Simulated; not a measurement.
# SiH2Cl4 at 2 levels of theory: results, times and hardware

SiH2Cl4 has 7 atoms, and is taken here as neutral and with spin multiplicity 1. A geometry optimisation at the B3LYP-D4/def2-SVP level (100 basis functions) needed 13 s, on 2 threads of an AMD EPYC 9R45 (Zen 5). Every run below took under five minutes.

Neighbour distances at the start: Si–Cl 2.05 to 2.06 Å, Cl–H 1.33 Å, Si–H 1.47 Å. No bond of normal length joins SiHCl3 and HCl, which come within 1.87 Å. Geometry optimisation, computed with an electronic-structure code. Settings: def2-SVP (100 functions). B3LYP-D4 took 13 s on 2 threads of an AMD EPYC 9R45 (Zen 5). Result: energy −2131.05794 hartree, dipole 2.37 D.

Neighbour distances at the start: Si–Cl 2.04 to 2.05 Å, Cl–H 1.31 Å, Si–H 1.44 Å. No bond of normal length joins SiHCl3 and HCl, which come within 1.93 Å. Geometry optimisation, run with an electronic-structure code. Settings: def2-SVP (100 functions). r²SCAN took 77 s on 2 threads of an Intel Xeon Platinum 8488C (Sapphire Rapids). Result: energy −2130.83926 hartree, dipole 0.75 D.

The B3LYP-D4 run was launched with `dft run input.yaml --threads 2 --pin off --max-ram 3072MiB --backend cpu --events-out ev --progress --plain --runs-dir out`.

Each time is the wall time of a single run on a host shared with other jobs, which makes it rough. The times of the program are those of a development build of December 2026. Unless noted, its times include a search for a lower state from other starts. Results belong to these settings; their convergence is not shown here.
